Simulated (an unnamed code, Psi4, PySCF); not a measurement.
# Timings for C2H2Cl2F2: PBE, CCSD(T) and more

C2H2Cl2F2 (SMILES FC(F)C(Cl)Cl) has 8 atoms, and is taken here as neutral and with spin multiplicity 1. A run at the CCSD(T)/def2-TZVPP level (236 basis functions) needed 2.9 min in the unnamed code, on 4 threads of an Arm Neoverse V1.

Neighbour distances: C–Cl 1.76 Å, C–F 1.35 Å, C–C 1.52 Å, C–H 1.09 Å. Single points, computed with the unnamed code. Each one ran with 4 threads of an Arm Neoverse V1.

| Method | Basis | Energy (hartree) | Correlation energy (hartree) | HOMO–LUMO gap (eV) | Dipole (D) | Wall time | Notes |
| --- | --- | --- | --- | --- | --- | --- | --- |
| LDA | def2-TZVPP (236 functions) | −1192.70752 | – | 6.16 | – | 1.2 s |  |
| BLYP-D4 | def2-TZVPP (236 functions) | −1197.60386 | – | 6.22 | – | 2.1 s |  |
| B97M-V | def2-TZVPP (236 functions) | −1197.33347 | – | 7.01 | – | 9.0 s |  |
| r²SCAN-D4 | def2-TZVPP (236 functions) | −1197.45999 | – | 6.79 | 0.25 | 4.8 s | also forces |
| HF | STO-3G (40 functions) | −1181.19209 | – | – | 0.98 | 0.25 s | also forces |
| HSE06-D4 | def2-TZVPP (236 functions) | −1197.04091 | – | 8.04 | – | 3.4 s |  |
| PBE0-D4 | def2-TZVPP (236 functions) | −1197.06874 | – | 8.84 | – | 3.2 s |  |
| r²SCAN0-D4 | def2-TZVPP (236 functions) | −1197.41751 | – | 9.18 | – | 5.5 s |  |
| B2PLYP | def2-TZVPP (236 functions) | −1197.21008 | – | – | – | 5.5 s | 14 frozen orbitals |
| MP2 | def2-QZVPP (428 functions) | −1196.26156 | −1.31380 | – | – | 18 s | 14 frozen orbitals |
| RPA@PBE | def2-TZVPP (236 functions) | −1196.71697 | −1.88020 | – | – | 4.8 s | 14 frozen orbitals |
| CCSD(T) | def2-TZVPP (236 functions) | −1196.20283 | −1.29232 | – | – | 2.9 min | 14 frozen orbitals |

At the same numerical settings on the same kind of machine, B2PLYP/def2-TZVPP took about 4.4 times as long as LDA/def2-TZVPP, RPA@PBE/def2-TZVPP about 3.8 times and CCSD(T)/def2-TZVPP about 140 times. No ratio to LDA/def2-TZVPP is drawn for r²SCAN-D4/def2-TZVPP or MP2/def2-QZVPP, since the runs differ in settings.

Neighbour distances: C–Cl 1.76 Å, C–F 1.35 Å, C–C 1.52 Å, C–H 1.09 Å. Single points, run with Psi4 1.11. Settings: def2-SVP (102 functions).

| Method | Energy (hartree) | Correlation energy (hartree) | HOMO–LUMO gap (eV) | Dipole (D) | Hardware | Notes |
| --- | --- | --- | --- | --- | --- | --- |
| revPBE | −1196.72774 | – | 6.62 | 0.18 | 1 thread, Intel Xeon Platinum 8259CL (Cascade Lake) | also forces |
| TPSS | −1197.05644 | – | 6.90 | 0.18 | 1 thread, Intel Xeon Platinum 8259CL (Cascade Lake) | also forces |
| HF | −1194.25192 | – | 17.03 | 0.50 | 1 thread, AMD EPYC 7R43 (Zen 3) |  |
| HSE06 | −1196.47180 | – | 8.46 | 0.31 | 1 thread, Intel Xeon Platinum 8259CL (Cascade Lake) | also forces |
| B2PLYP | −1196.46058 | – | – | – | 1 thread, Intel Xeon Platinum 8259CL (Cascade Lake) | 14 frozen orbitals; density fitting for correlation |
| MP2 | −1195.15773 | −0.90580 | – | – | 1 thread, AMD EPYC 7R43 (Zen 3) | 14 frozen orbitals |
| MP3 | −1195.19007 | −0.93815 | – | – | 1 thread, AMD EPYC 7R43 (Zen 3) | 14 frozen orbitals |
| CCSD | −1195.19968 | −0.94776 | – | – | 1 thread, AMD EPYC 7R43 (Zen 3) | 14 frozen orbitals |

MP2 gives 96 % of the correlation energy of CCSD.

Another geometry was used too. Neighbour distances: C–Cl 1.77 Å, C–F 1.35 Å, C–C 1.53 Å, C–H 1.09 to 1.10 Å. Single points, computed with PySCF 2.14.0.

| Method | Basis | Energy (hartree) | Correlation energy (hartree) | HOMO–LUMO gap (eV) | Dipole (D) | Hardware | Notes |
| --- | --- | --- | --- | --- | --- | --- | --- |
| PBE | def2-SVP (102 functions) | −1196.32866 | – | 6.49 | 0.27 | 1 thread, Arm Neoverse V2 |  |
| r²SCAN | def2-SVP (102 functions) | −1196.80406 | – | 7.05 | 0.25 | 1 thread, Arm Neoverse V2 |  |
| HF | def2-SVP (102 functions) | −1194.25153 | – | 16.88 | 0.53 | 1 thread, Intel Xeon at 2.7 GHz | also forces |
| B3LYP | def2-SVP (102 functions) | −1197.01195 | – | 8.56 | 0.40 | 1 thread, Arm Neoverse V2 |  |
| B2PLYP | def2-SVP (102 functions) | −1196.46040 | – | – | – | 1 thread, Arm Neoverse V2 | 14 frozen orbitals |
| MP2 | 3-21G (66 functions) | −1189.34912 | −0.50375 | – | – | 1 thread, Intel Xeon at 2.7 GHz | 14 frozen orbitals; also forces |
| CCSD(T) | def2-SVP (102 functions) | −1195.22173 | −0.97020 | – | – | 1 thread, Arm Neoverse V2 | 14 frozen orbitals |

The CCSD(T)/def2-TZVPP run was launched with `dft run in.yaml --threads 4 --pin off --events-out ev --progress --plain --max-ram 10444MiB`.

Times are wall-clock times, each measured once on a host shared with other jobs, which makes it rough. The unnamed code was a development build of December 2026, and later builds may differ in speed. Unless noted, its times include a search for a lower state from other starts. The results hold for the settings shown, and need not be converged.
